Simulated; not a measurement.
# ZrRh2In: results and run times by method

The system is a crystal of composition ZrRh2In. A relaxation of cell and atoms at the r²SCAN level (4 atoms, 12×12×12 k mesh) needed 1.7 min, on 1 thread of an Arm Neoverse V2. Every run below took under five minutes.

Starting cell: 4 atoms, space group Fm-3m, edges of 4.608 Å, angles of 60°, 17.30 Å³ per atom. Relaxations of cell and atoms, computed with an electronic-structure code. Settings: a 12×12×12 k mesh; no spin polarisation.

| Method | Basis | Relaxed volume (Å³/atom) | Gap (eV) | Wall time | Hardware |
| --- | --- | --- | --- | --- | --- |
| PBE | PAW, 420 eV | 17.28 | none | 42 s | 1 thread, Arm Neoverse V1 |
| r²SCAN | PAW, 500 eV | 16.92 | none | 1.7 min | 1 thread, Arm Neoverse V2 |

No ratio is drawn from the two times, since the runs differ in hardware and settings.

The r²SCAN run was launched with `dft run input.yaml --threads 1 --pin off --max-ram 2560MiB --backend cpu --events-out ev --progress --plain --runs-dir out`.

Times are wall-clock times, each measured once on a shared host, where other jobs can slow it. The times of the program are those of a development build of December 2026. Results belong to these settings; their convergence is not shown here.
